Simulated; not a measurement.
# SiAs at 2 levels of theory: results, times and hardware

The system is a crystal of composition SiAs. A relaxation of cell and atoms at the r²SCAN level (4 atoms, 12×12×8 k mesh) finished in 8.5 min, on 1 thread of an Arm Neoverse V1. Every run below took under ten minutes.

Starting cell: 4 atoms, space group P6_3mc, edges of 3.893, 3.893 and 6.435 Å, angles of 90°, 90° and 120°, 21.12 Å³ per atom. Relaxation of cell and atoms, computed with an electronic-structure code. Settings: plane waves to 500 eV with PAW; a 12×12×8 k mesh; no spin polarisation. r²SCAN took 8.5 min on 1 thread of an Arm Neoverse V1. Result: relaxed volume 21.25 Å³/atom, no gap.

Starting cell: 4 atoms, space group P6_3mc, edges of 3.889, 3.889 and 6.425 Å, angles of 90°, 90° and 120°, 21.04 Å³ per atom. Relaxation of cell and atoms, computed with an electronic-structure code. Settings: plane waves to 420 eV with PAW; a 12×12×8 k mesh; no spin polarisation. PBEsol took 2.4 min on 1 thread of a virtual AMD Turin (Zen 5). Result: relaxed volume 20.55 Å³/atom, no gap.

The r²SCAN run was launched with `dft run input.yaml --threads 1 --pin off --max-ram 2560MiB --backend cpu --events-out ev --progress --plain --runs-dir out`.

Each time is the wall time of a single run on a shared host, where other jobs can slow it. The times of the program are those of a development build of December 2026. The results hold for the settings shown, and need not be converged.
